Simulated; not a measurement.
# Timings for C7H10MnO4P: PBE, PBE0 and more

C7H10MnO4P has 23 atoms, and is taken here with a charge of +1 and with spin multiplicity 2. A run at the PBE0-D4/def2-SVP level (253 basis functions) finished in 23 s, on 6 threads of an Intel Xeon at 2.7 GHz. Every run below took under a minute.

Neighbour distances include: Mn–P 2.27 Å, Mn–C 1.81 to 1.82 Å, C–P 1.84 to 1.85 Å, C–O 1.16 Å. Single points, computed with an electronic-structure code. Settings: def2-SVP (253 functions); unrestricted; no search from other starts. Each one ran with 6 threads of an Intel Xeon at 2.7 GHz.
- PBE-D4 (started from an earlier run): 10 s; energy −2064.18164 hartree
- r²SCAN-D4 (started from an earlier run): 14 s; energy −2064.83235 hartree
- PBE0-D4: 23 s; energy −2064.16055 hartree

No ratio to PBE-D4 is drawn for r²SCAN-D4 or PBE0-D4, because of different settings or a start from an earlier run.

The PBE0-D4 run was launched with `dft run in.yaml --threads 6 --pin off --events-out ev --progress --plain --max-ram 7833MiB`.

Each time is the wall time of a single run on a shared host, where other jobs can slow it. The program was a development build of December 2026, and later builds may differ in speed. Results belong to these settings; their convergence is not shown here.
